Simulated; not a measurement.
What PBE and PBE0 cost for Si8As

Si8As has 9 atoms, and is taken here as neutral and with spin multiplicity 2. A run at the PBE0-D4/def2-SVP level (176 basis functions) needed 22 s, on 4 threads of an Arm Neoverse V2.

Neighbour distances: Si–As 2.48 to 2.63 Å, Si–Si 2.32 to 2.71 Å. Single points, run with an electronic-structure code. Settings: def2-SVP (176 functions); unrestricted; no search from other starts. Each one ran with 4 threads of an Arm Neoverse V2.

Method     Energy (hartree)  Wall time  Notes
PBE-D4     −4549.37907       11 s       started from an earlier run
revPBE-D4  −4550.25673       10 s       started from an earlier run
PBE0-D4    −4549.61489       22 s

No ratio to PBE-D4 is drawn for PBE0-D4, since the runs differ in settings.

The PBE0-D4 run was launched with:
    dft run in.yaml --threads 4 --pin off --events-out ev --progress --plain --max-ram 4787MiB

Times are wall-clock times, each measured once on a shared host, where other jobs can slow it. The program was a development build of December 2026, and later builds may differ in speed. The results hold for the settings shown, and need not be converged.
